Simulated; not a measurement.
# Pt2Ge3: results and run times by method

The system is a crystal of composition Pt2Ge3. A relaxation of cell and atoms at the r²SCAN level (20 atoms, 4×10×6 k mesh) took 8.0 min, on 4 threads of an Intel Xeon Platinum 8488C (Sapphire Rapids).

Starting cell: 20 atoms, space group Pnma, edges of 16.384, 3.469 and 6.205 Å, angles of 90°, 17.63 Å³ per atom. Relaxations of cell and atoms, run with an electronic-structure code. Settings: a 4×10×6 k mesh; no spin polarisation.

| Method | Basis | Relaxed volume (Å³/atom) | Gap (eV) | Wall time | Hardware | Notes |
| --- | --- | --- | --- | --- | --- | --- |
| PBE | PAW, 420 eV | 18.10 | none | 7.5 min | 4 threads, Intel Xeon 6975P-C (Granite Rapids) | also fields on a grid |
| PBEsol | PAW, 420 eV | 17.31 | none | 23 min | 4 threads, Intel Xeon at 2.5 GHz (Skylake/Cascade Lake) | also fields on a grid |
| r²SCAN | PAW, 500 eV | 17.60 | none | 8.0 min | 4 threads, Intel Xeon Platinum 8488C (Sapphire Rapids) |  |

No ratio to PBE is drawn for r²SCAN, since the runs differ in hardware and settings.

The r²SCAN run was launched with `dft run input.yaml --threads 4 --pin off --max-ram 10240MiB --backend cpu --events-out ev --progress --plain --runs-dir out`.

Each time is the wall time of a single run on a host shared with other jobs, which makes it rough. The program was a development build of December 2026, and later builds may differ in speed. The results hold for the settings shown, and need not be converged.
